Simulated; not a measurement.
# Timings for Sr5S5: PBE, PBE0 and more

Sr5S5 has 10 atoms, and is taken here with a charge of +1 and with spin multiplicity 2. A run at the PBE0-D4/def2-TZVP level (350 basis functions) needed 8.5 s, on one NVIDIA H100 GPU and 2 threads of an AMD EPYC 7R13 (Zen 3). Every run below took under ten seconds.

Neighbour distances: Sr–Sr 3.77 to 3.93 Å, Sr–S 2.73 to 3.62 Å. Single points, run with an electronic-structure code. Settings: def2-TZVP (350 functions); unrestricted; no search from other starts; core potential. Each one ran with one NVIDIA H100 GPU and 2 threads of an AMD EPYC 7R13 (Zen 3).
- PBE-D4 (started from an earlier run): 6.5 s; energy −2144.21312 hartree
- LC-ωPBE (started from an earlier run): 8.0 s; energy −2144.53888 hartree
- PBE0-D4: 8.5 s; energy −2144.33049 hartree

No ratio to PBE-D4 is drawn for LC-ωPBE or PBE0-D4, because of different settings or a start from an earlier run.

The PBE0-D4 run was launched with `dft run in.yaml --threads 2 --pin off --events-out ev --progress --plain --max-ram 20480MiB --backend cuda --devices 0, --max-vram 18GiB`.

Times are wall-clock times, each measured once on a shared host, where other jobs can slow it. Other jobs may have used the GPU too. The program was a development build of December 2026, and later builds may differ in speed. The results hold for the settings shown, and need not be converged.
